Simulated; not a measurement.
# What HF and r²SCAN cost for CH6BeSn

CH6BeSn (SMILES [CH3][BeH-][SnH2+]) has 9 atoms, and is taken here as neutral and with spin multiplicity 1. A run at the r²SCAN-D4/def2-SVP level (79 basis functions) needed 2.2 s, on 1 thread of an Arm Neoverse V2.

Neighbour distances include: Be–Sn 2.43 Å, Be–C 1.76 Å, Sn–H 1.78 Å, C–H 1.09 to 1.10 Å. Single points, computed with an electronic-structure code. Each run used 1 thread of an Arm Neoverse V2.

| Method | Basis | Energy (hartree) | Wall time | Notes |
| --- | --- | --- | --- | --- |
| r²SCAN-D4 | def2-SVP (79 functions) | −270.68795 | 2.2 s | no search from other starts; core potential |
| HF | STO-3G (43 functions) | −6018.56402 | 0.52 s |  |

No cost ratio is given, since the runs differ in settings.

The r²SCAN-D4/def2-SVP run was launched with `dft run input.yaml --threads 1 --pin off --max-ram 2610MiB --events-out events.jsonl --progress --plain --runs-dir runs`.

Times are wall-clock times, each measured once on a host shared with other jobs, which makes it rough. The program was a development build of December 2026, and later builds may differ in speed. Unless noted, its times include a search for a lower state from other starts. Results belong to these settings; their convergence is not shown here.
